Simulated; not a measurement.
# C7H5CoO2: results and run times by method

C7H5CoO2 has 15 atoms, and is taken here with a charge of −1 and with spin multiplicity 2. A run at the PBE0-D4/def2-SVP level (182 basis functions) took 11 s, on 4 threads of an Arm Neoverse V2. Every run below took under a minute.

Neighbour distances: Co–C 1.73 to 2.12 Å, C–O 1.16 Å, C–C 1.42 to 1.46 Å, C–H 1.10 Å. Single points, run with an electronic-structure code. Settings: def2-SVP (182 functions); unrestricted; no search from other starts. Each one ran with 4 threads of an Arm Neoverse V2.

| Method | Energy (hartree) | Wall time | Notes |
| --- | --- | --- | --- |
| PBE-D4 | −1801.86823 | 6.5 s | started from an earlier run |
| r²SCAN-D4 | −1802.32539 | 15 s | started from an earlier run |
| PBE0-D4 | −1801.82230 | 11 s |  |

No ratio to PBE-D4 is drawn for r²SCAN-D4 or PBE0-D4, because of different settings or a start from an earlier run. The highest filled level lies above zero in at least one run, where the extra charge is then held only by the finite basis.

The PBE0-D4 run was launched with `dft run in.yaml --threads 4 --pin off --events-out ev --progress --plain --max-ram 4787MiB`.

Times are wall-clock times, each measured once on a shared host, where other jobs can slow it. The program was a development build of December 2026, and later builds may differ in speed. Results belong to these settings; their convergence is not shown here.
